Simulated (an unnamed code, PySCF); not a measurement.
# Timings for C4H11AlO: r²SCAN, CCSD(T) and more

C4H11AlO (SMILES C[O][AlH][CH](C)C) has 17 atoms, and is taken here as neutral and with spin multiplicity 1. A run at the CCSD(T)/def2-SVP level (143 basis functions) needed 27 s in the unnamed code, on 4 threads of an Arm Neoverse V1.

Neighbour distances include: Al–O 1.70 Å, Al–C 1.97 Å, C–O 1.40 Å, C–C 1.53 to 1.54 Å. Single points, run with the unnamed code. Hardware for each run: 4 threads of an Arm Neoverse V1.

| Method | Basis | Energy (hartree) | Correlation energy (hartree) | Wall time | Notes |
| --- | --- | --- | --- | --- | --- |
| MP2 | def2-TZVPP (351 functions) | −475.81574 | −1.02431 | 8.7 s | 10 frozen orbitals |
| CCSD(T) | def2-SVP (143 functions) | −475.36822 | −0.92483 | 27 s | 10 frozen orbitals |

No cost ratio is given, since the runs differ in settings.

Another geometry was used too. Neighbour distances include: Al–O 1.65 Å, Al–C 2.03 Å, C–O 1.40 Å, C–C 1.53 Å. NMR calculation with field gradients, run with PySCF 2.14.0 (with in-house routines). Settings: pcSseg-1 (164 functions); density fitting; PBE0. Result: mean C shielding 157.5 ppm, mean H shielding 29.42 ppm, HOMO–LUMO gap 6.39 eV.

Another geometry was used too. Neighbour distances include: Al–O 1.65 Å, Al–C 2.03 Å, C–O 1.40 Å, C–C 1.53 to 1.54 Å. Single point, computed with the unnamed code. Settings: def2-SVP (143 functions); no search from other starts. r²SCAN-D4 took 2.0 s on 4 threads of an Arm Neoverse V1. Result: energy −476.30626 hartree.

The CCSD(T)/def2-SVP run was launched with `dft run input.yaml --threads 4 --pin off --max-ram 7830MiB --events-out events.jsonl --progress --plain --runs-dir runs`.

Each time is the wall time of a single run on a host shared with other jobs, which makes it rough. The unnamed code was a development build of December 2026, and later builds may differ in speed. Unless noted, its times include a search for a lower state from other starts. Results belong to these settings; their convergence is not shown here.
